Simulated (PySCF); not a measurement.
# C5H11S: results and run times by method

C5H11S (SMILES C[S+]1CCCC1) has 17 atoms, and is taken here with a charge of +1 and with spin multiplicity 1. An NMR calculation at the PBE0/pcSseg-1 level (164 basis functions) finished in 15 s in PySCF, on 1 thread of an Intel Xeon 6975P-C (Granite Rapids). Every run below took under a minute.

Neighbour distances: C–S 1.81 to 1.84 Å, C–C 1.52 Å, C–H 1.09 Å. NMR calculations with field gradients, computed with PySCF 2.14.0 (with in-house routines). Settings: density fitting. Each run used 1 thread of an Intel Xeon 6975P-C (Granite Rapids).
- OLYP (6-31++G**, 178 functions; continuum solvent, dimethylsulfoxide): 17 s; mean C shielding 154.5 ppm, mean H shielding 28.87 ppm, HOMO–LUMO gap 6.87 eV
- PBE0 (pcSseg-1, 164 functions): 15 s; mean C shielding 146.0 ppm, mean H shielding 28.78 ppm, HOMO–LUMO gap 9.26 eV

No ratio is drawn from the two times, since the runs differ in settings.

Each time is the wall time of a single run on a host shared with other jobs, which makes it rough. The results hold for the settings shown, and need not be converged.
